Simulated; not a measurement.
# Timings for C3H7ClOZn: PBE, CCSD(T) and more

C3H7ClOZn has 13 atoms, and is taken here with a charge of +1 and with spin multiplicity 2. A run at the CCSD(T)/def2-TZVPP level (328 basis functions) needed 1.9 min, on one NVIDIA H100 GPU and 2 threads of an AMD EPYC 7R13 (Zen 3). Every run below took under five minutes.

Neighbour distances include: Zn–Cl 2.09 Å, Zn–O 1.77 Å, C–O 1.41 Å, C–C 1.52 Å. Single points, run with an electronic-structure code. Settings: unrestricted. Each one ran with one NVIDIA H100 GPU and 2 threads of an AMD EPYC 7R13 (Zen 3).

| Method | Basis | Energy (hartree) | Correlation energy (hartree) | Wall time | Notes |
| --- | --- | --- | --- | --- | --- |
| PBE-D4 | def2-TZVPP (328 functions) | −2432.48117 | – | 22 s |  |
| r²SCAN-D4 | def2-TZVPP (328 functions) | −2433.02031 | – | 29 s |  |
| B3LYP-D4 | def2-TZVPP (328 functions) | −2433.24903 | – | 18 s |  |
| PBE0-D4 | def2-TZVPP (328 functions) | −2432.54458 | – | 27 s |  |
| ωB97M-V | def2-TZVPP (328 functions) | −2432.94904 | – | 29 s |  |
| B2PLYP | def2-TZVPP (328 functions) | −2432.58604 | – | 17 s | 18 frozen orbitals |
| MP2 | def2-QZVPP (608 functions) | −2431.25354 | −1.48652 | 74 s | 18 frozen orbitals |
| CCSD(T) | def2-TZVPP (328 functions) | −2431.15649 | −1.45492 | 1.9 min | 18 frozen orbitals |

No ratio to PBE-D4/def2-TZVPP is drawn for the higher levels, because of different settings or searches for a lower state.

The CCSD(T)/def2-TZVPP run was launched with `dft run in.yaml --threads 2 --pin off --events-out ev --progress --plain --max-ram 32768MiB --backend cuda --devices 0, --max-vram 18GiB`.

Each time is the wall time of a single run on a host shared with other jobs, which makes it rough. Other jobs may have used the GPU too. The program was a development build of December 2026, and later builds may differ in speed. Unless noted, its times include a search for a lower state from other starts. Results belong to these settings; their convergence is not shown here.
